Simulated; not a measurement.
# The cost of calculations on ZnSi11HO24

The system is a supercell of composition ZnSi11HO24 with a charge of +1 per cell. A run at the HSE06 level (37 atoms, 1×1×1 shifted k mesh) needed 50 s, on 8 threads of an Arm Neoverse V2, building on an earlier run. Every run below took under a minute.

Cell: 37 atoms, edges of 7.454, 7.454 and 10.042 Å, angles of 70.3°, 70.3° and 71.4°, 13.00 Å³ per atom. Single points with forces, computed with an electronic-structure code. Settings: a 1×1×1 shifted k mesh; no spin polarisation. Each run used 8 threads of an Arm Neoverse V2.
- PBE (plane waves to 550 eV with PAW (an earlier set)): 5.3 s; gap 0.05 eV, largest force 0.023 eV/Å
- r²SCAN (plane waves to 500 eV with PAW (an earlier set)): 7.3 s; gap 0.07 eV, largest force 0.383 eV/Å
- HSE06 (plane waves to 420 eV with PAW (an earlier set); started from an earlier run; also populations and analysis of states): 50 s; gap 0.71 eV, largest force 0.627 eV/Å

No ratio to PBE is drawn for r²SCAN or HSE06, since the runs differ in settings. At one k point in this cell, the results of HSE06 may be off.

The HSE06 run was launched with `dft run input.yaml --threads 8 --pin off --max-ram 19783MiB --backend cpu --events-out ev --progress --plain --runs-dir out`.

Each time is the wall time of a single run on a host shared with other jobs, which makes it rough. The program was a development build of December 2026, and later builds may differ in speed. Gaps lie between the cell's highest filled and lowest empty level on the k mesh. The 1×1×1 mesh is coarse, and a denser one would cost more. The results hold for the settings shown, and need not be converged.
